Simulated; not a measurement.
Timings for SnGeSiH5F: HF and r²SCAN

SnGeSiH5F has 9 atoms, and is taken here as neutral and with spin multiplicity 1. A run at the r²SCAN-D4/def2-SVP level (115 basis functions) took 1.2 s, on 2 threads of an Intel Xeon 6975P-C (Granite Rapids). Every run below took under ten seconds.

Neighbour distances include: Sn–Ge 2.97 Å, Sn–Si 2.80 Å, Ge–Si 2.55 Å, Si–F 1.63 Å. Single points, computed with an electronic-structure code. Each one ran with 2 threads of an Intel Xeon 6975P-C (Granite Rapids).

Method     Basis                     Energy (hartree)  HOMO–LUMO gap (eV)  Wall time  Notes
r²SCAN-D4  def2-SVP (115 functions)  −2683.21324       2.23                1.2 s      no search from other starts; core potential
HF         STO-3G (64 functions)     −8401.46250       –                   0.52 s

No cost ratio is given, since the runs differ in settings.

The r²SCAN-D4/def2-SVP run was launched with:
    dft run input.yaml --threads 2 --pin off --max-ram 4350MiB --events-out events.jsonl --progress --plain --runs-dir runs

Each time is the wall time of a single run on a host shared with other jobs, which makes it rough. The program was a development build of December 2026, and later builds may differ in speed. Unless noted, its times include a search for a lower state from other starts. The results hold for the settings shown, and need not be converged.
